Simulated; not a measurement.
# GaGeNH5Cl at 3 levels of theory: results, times and hardware

GaGeNH5Cl has 9 atoms, and is taken here as neutral and with spin multiplicity 1. A run at the CCSD(T)/def2-SVP level (121 basis functions) finished in 16 s, on 2 threads of an Intel Xeon 6975P-C (Granite Rapids).

Neighbour distances include: Ga–Ge 2.78 Å, Ga–Cl 2.17 Å, Ge–N 2.07 Å, Ga–N 1.97 Å. Single points, computed with an electronic-structure code. Each one ran with 2 threads of an Intel Xeon 6975P-C (Granite Rapids).
- PBE0 (def2-TZVPD, 236 functions; also forces): 11 s; energy −4519.19962 hartree, HOMO–LUMO gap 5.55 eV, dipole 3.29 D
- MP2 (def2-TZVPP, 239 functions; 24 frozen orbitals): 9.0 s; energy −4516.48372 hartree, correlation energy −0.89586 hartree
- CCSD(T) (def2-SVP, 121 functions; 24 frozen orbitals): 16 s; energy −4515.65320 hartree, correlation energy −0.80347 hartree

No ratio to PBE0/def2-TZVPD is drawn for MP2/def2-TZVPP or CCSD(T)/def2-SVP, since the runs differ in settings.

The CCSD(T)/def2-SVP run was launched with `dft run input.yaml --threads 2 --pin off --max-ram 4350MiB --events-out events.jsonl --progress --plain --runs-dir runs`.

Each time is the wall time of a single run on a host shared with other jobs, which makes it rough. The program was a development build of December 2026, and later builds may differ in speed. Unless noted, its times include a search for a lower state from other starts. Results belong to these settings; their convergence is not shown here.
